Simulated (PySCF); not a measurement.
# What WP04 and PBE0 cost for C8H11OP

C8H11OP (SMILES CP(C)(=O)c1ccccc1) has 21 atoms, and is taken here as neutral and with spin multiplicity 1. An NMR calculation at the PBE0/pcSseg-1 level (232 basis functions) finished in 83 s in PySCF, on 1 thread of an Intel Xeon Platinum 8375C (Ice Lake).

Neighbour distances: P–O 1.50 Å, C–P 1.82 Å, C–C 1.39 to 1.40 Å, C–H 1.09 to 1.10 Å. NMR calculations, run with PySCF 2.14.0 (with in-house routines). Settings: pcSseg-1 (232 functions); density fitting. Each run used 1 thread of an Intel Xeon Platinum 8375C (Ice Lake).

| Method | Mean C shielding (ppm) | Mean H shielding (ppm) | HOMO–LUMO gap (eV) | Wall time | Notes |
| --- | --- | --- | --- | --- | --- |
| PBE0 | 77.1 | 26.93 | 6.69 | 83 s | continuum solvent, cyclohexane |
| WP04 | 65.4 | 27.31 | 5.76 | 74 s | continuum solvent, chloroform |
| ωB97X-D | 76.2 | 26.97 | 10.23 | 92 s | continuum solvent, chloroform |

No ratio to PBE0 is drawn for WP04 or ωB97X-D, since the runs differ in settings.

Each time is the wall time of a single run on a shared host, where other jobs can slow it. The results hold for the settings shown, and need not be converged.
